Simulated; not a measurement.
# The cost of calculations on BH4S

BH4S has 6 atoms, and is taken here with a charge of +1 and with spin multiplicity 1. A run at the CCSD(T)/def2-TZVPP level (129 basis functions) finished in 3.1 s, on 2 threads of an Arm Neoverse V2. Every run below took under ten seconds.

Neighbour distances: B–S 1.89 Å, S–H 1.35 Å, B–H 1.18 Å. Single points, computed with an electronic-structure code. Settings: def2-TZVPP (129 functions). Each run used 2 threads of an Arm Neoverse V2.
- PBE-D4: 0.70 s; energy −424.92221 hartree
- r²SCAN-D4: 1.4 s; energy −425.09630 hartree
- B3LYP-D4: 0.90 s; energy −425.17701 hartree
- PBE0-D4: 0.85 s; energy −424.96665 hartree, HOMO–LUMO gap 8.16 eV
- ωB97M-V: 2.5 s; energy −425.09513 hartree
- CCSD(T) (6 frozen orbitals): 3.1 s; energy −424.60081 hartree, correlation energy −0.32506 hartree

At the same numerical settings on the same kind of machine, ωB97M-V took about 1.8 times as long as r²SCAN-D4, and CCSD(T) about 2.2 times. No ratio to r²SCAN-D4 is drawn for B3LYP-D4 or PBE0-D4, because of a very short run.

The CCSD(T) run was launched with `dft run in.yaml --threads 2 --pin off --events-out ev --progress --plain --max-ram 4352MiB`.

Each time is the wall time of a single run on a shared host, where other jobs can slow it. The times of the program are those of a development build of December 2026. Unless noted, its times include a search for a lower state from other starts. Results belong to these settings; their convergence is not shown here.
